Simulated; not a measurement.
# Timings for CdGa63As64H: PBE, HSE06 and more

The system is a supercell of composition CdGa63As64H. A run at the HSE06 level (129 atoms, 1×1×1 k mesh) needed 89 s, on one NVIDIA H100 GPU and 4 threads of an AMD EPYC 7R13 (Zen 3), building on an earlier run.

Cell: 129 atoms, edges of 16.023 Å, angles of 60°, 22.55 Å³ per atom. Single points with forces, run with an electronic-structure code. Settings: no spin polarisation. Hardware for each run: one NVIDIA H100 GPU and 4 threads of an AMD EPYC 7R13 (Zen 3).

| Method | Basis | k mesh | Gap (eV) | Largest force (eV/Å) | Wall time | Notes |
| --- | --- | --- | --- | --- | --- | --- |
| PBE | PAW (an earlier set), 420 eV | 2×2×2 shifted | 0.96 | 0.106 | 73 s | started from an earlier run; also populations and analysis of states |
| r²SCAN | PAW (an earlier set), 500 eV | 2×2×2 shifted | 1.28 | 0.431 | 33 s |  |
| HSE06 | PAW (an earlier set), 420 eV | 1×1×1 | 1.40 | 0.734 | 89 s | started from an earlier run; also populations and analysis of states |

No ratio to PBE is drawn for r²SCAN or HSE06, since the runs differ in settings.

Each time is the wall time of a single run on a host shared with other jobs, which makes it rough. Other jobs may have used the GPU too. The times of the program are those of a development build of December 2026. Gaps lie between the cell's highest filled and lowest empty level on the k mesh. Results belong to these settings; their convergence is not shown here.
